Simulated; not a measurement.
# How long does r²SCAN take for In2Ge2O3?

The system is a crystal of composition In2Ge2O3. A run at the r²SCAN level (14 atoms, 6×6×6 k mesh) needed 26 s, on 1 thread of an AMD EPYC 9R45 (Zen 5). Every run below took under a minute.

Cell: 14 atoms, space group I2_13, edges of 7.508 Å, angles of 109.5°, 23.28 Å³ per atom. Single points with forces and stress, run with an electronic-structure code. Settings: no spin polarisation. Hardware for each run: 1 thread of an AMD EPYC 9R45 (Zen 5).

| Method | Basis | k mesh | Gap (eV) | Pressure (GPa) | Largest force (eV/Å) | Wall time |
| --- | --- | --- | --- | --- | --- | --- |
| PBE | PAW, 420 eV | 2×2×2 | 1.03 | 0.0 | 0.008 | 2.1 s |
| r²SCAN | PAW, 500 eV | 6×6×6 | 1.20 | −2.8 | 0.671 | 26 s |

No ratio is drawn from the two times, since the runs differ in settings.

The r²SCAN run was launched with `dft run input.yaml --threads 1 --pin off --max-ram 2560MiB --backend cpu --events-out ev --progress --plain --runs-dir out`.

Times are wall-clock times, each measured once on a shared host, where other jobs can slow it. The times of the program are those of a development build of December 2026. Gaps are read on the k mesh, which can miss the band edges. The results hold for the settings shown, and need not be converged.
